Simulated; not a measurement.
# The cost of calculations on C3H2Na

C3H2Na (SMILES [CH2+]C#[C][Na]) has 6 atoms, and is taken here with a charge of +1 and with spin multiplicity 1. A run at the CCSD(T)/def2-TZVPP level (153 basis functions) took 25 s, on 2 threads of an Arm Neoverse V1.

Neighbour distances: Na–C 2.38 Å, C–C 1.26 to 1.33 Å, C–H 1.09 Å. Single points, run with an electronic-structure code. Settings: def2-TZVPP (153 functions). Hardware for each run: 2 threads of an Arm Neoverse V1.

| Method | Energy (hartree) | Correlation energy (hartree) | HOMO–LUMO gap (eV) | Wall time | Notes |
| --- | --- | --- | --- | --- | --- |
| PBE-D4 | −277.24408 | – | – | 1.6 s |  |
| r²SCAN-D4 | −277.41066 | – | – | 3.0 s |  |
| B3LYP-D4 | −277.53623 | – | – | 2.1 s |  |
| PBE0-D4 | −277.26334 | – | 4.05 | 1.9 s |  |
| ωB97M-V | −277.45228 | – | – | 7.5 s |  |
| CCSD(T) | −277.00692 | −0.64657 | – | 25 s | 4 frozen orbitals |

On like hardware and at like settings, r²SCAN-D4 took about 1.8 times as long as PBE-D4, ωB97M-V about 4.6 times and CCSD(T) about 15 times.

The CCSD(T) run was launched with `dft run in.yaml --threads 2 --pin off --events-out ev --progress --plain --max-ram 4352MiB`.

Times are wall-clock times, each measured once on a host shared with other jobs, which makes it rough. The times of the program are those of a development build of December 2026. Unless noted, its times include a search for a lower state from other starts. The results hold for the settings shown, and need not be converged.
